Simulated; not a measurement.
# The cost of calculations on MgYRh2

The system is a crystal of composition MgYRh2. A relaxation of cell and atoms at the r²SCAN level (4 atoms, 12×12×12 k mesh) took 71 s, on 1 thread of an Arm Neoverse V2. Every run below took under five minutes.

Starting cell: 4 atoms, space group Fm-3m, edges of 4.618 Å, angles of 60°, 17.41 Å³ per atom. Relaxations of cell and atoms, run with an electronic-structure code. Settings: a 12×12×12 k mesh; no spin polarisation. Each run used 1 thread of an Arm Neoverse V2.

| Method | Basis | Relaxed volume (Å³/atom) | Gap (eV) | Wall time |
| --- | --- | --- | --- | --- |
| PBE | PAW, 420 eV | 17.78 | none | 39 s |
| r²SCAN | PAW, 500 eV | 17.40 | none | 71 s |

No ratio is drawn from the two times, since the runs differ in settings.

The r²SCAN run was launched with `dft run input.yaml --threads 1 --pin off --max-ram 2560MiB --backend cpu --events-out ev --progress --plain --runs-dir out`.

Each time is the wall time of a single run on a shared host, where other jobs can slow it. The times of the program are those of a development build of December 2026. The results hold for the settings shown, and need not be converged.
